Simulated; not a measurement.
# Timings for MoH2I: PBE and r²SCAN

The system is a crystal of composition MoH2I. A run at the r²SCAN level (8 atoms, 10×10×4 k mesh) took 32 s, on 1 thread of an Intel Xeon 6975P-C (Granite Rapids). Every run below took under a minute.

Cell: 8 atoms, space group P-3m1, edges of 3.321, 3.321 and 11.814 Å, angles of 90°, 90° and 60°, 14.11 Å³ per atom. Single points with forces and stress, computed with an electronic-structure code. Settings: no spin polarisation. Each run used 1 thread of an Intel Xeon 6975P-C (Granite Rapids).

| Method | Basis | k mesh | Gap (eV) | Pressure (GPa) | Largest force (eV/Å) | Wall time |
| --- | --- | --- | --- | --- | --- | --- |
| PBE | PAW, 420 eV | 8×8×2 | none | 0.2 | 0.091 | 5.0 s |
| r²SCAN | PAW, 500 eV | 10×10×4 | none | −0.5 | 0.315 | 32 s |

No cost ratio is given, since the runs differ in settings.

The r²SCAN run was launched with `dft run input.yaml --threads 1 --pin off --max-ram 2560MiB --backend cpu --events-out ev --progress --plain --runs-dir out`.

Times are wall-clock times, each measured once on a shared host, where other jobs can slow it. The program was a development build of December 2026, and later builds may differ in speed. The results hold for the settings shown, and need not be converged.
